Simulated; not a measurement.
# What HF and r²SCAN cost for BSiNH3F

BSiNH3F (SMILES B[NH+]=[Si]F) has 7 atoms, and is taken here with a charge of +1 and with spin multiplicity 2. A run at the r²SCAN-D4/def2-SVP level (75 basis functions) finished in 2.8 s, on 1 thread of an Intel Xeon 6975P-C (Granite Rapids).

Neighbour distances include: Si–F 1.58 Å, Si–N 1.72 Å, B–N 1.42 Å, N–H 1.02 Å. Single points, run with an electronic-structure code. Settings: unrestricted. Each one ran with 1 thread of an Intel Xeon 6975P-C (Granite Rapids).

| Method | Basis | Energy (hartree) | Wall time | Notes |
| --- | --- | --- | --- | --- |
| r²SCAN-D4 | def2-SVP (75 functions) | −470.12224 | 2.8 s | no search from other starts |
| HF | STO-3G (27 functions) | −463.33814 | 0.28 s |  |

No cost ratio is given, since the runs differ in settings.

The r²SCAN-D4/def2-SVP run was launched with `dft run input.yaml --threads 1 --pin off --max-ram 2610MiB --events-out events.jsonl --progress --plain --runs-dir runs`.

Each time is the wall time of a single run on a shared host, where other jobs can slow it. The times of the program are those of a development build of December 2026. Unless noted, its times include a search for a lower state from other starts. Results belong to these settings; their convergence is not shown here.
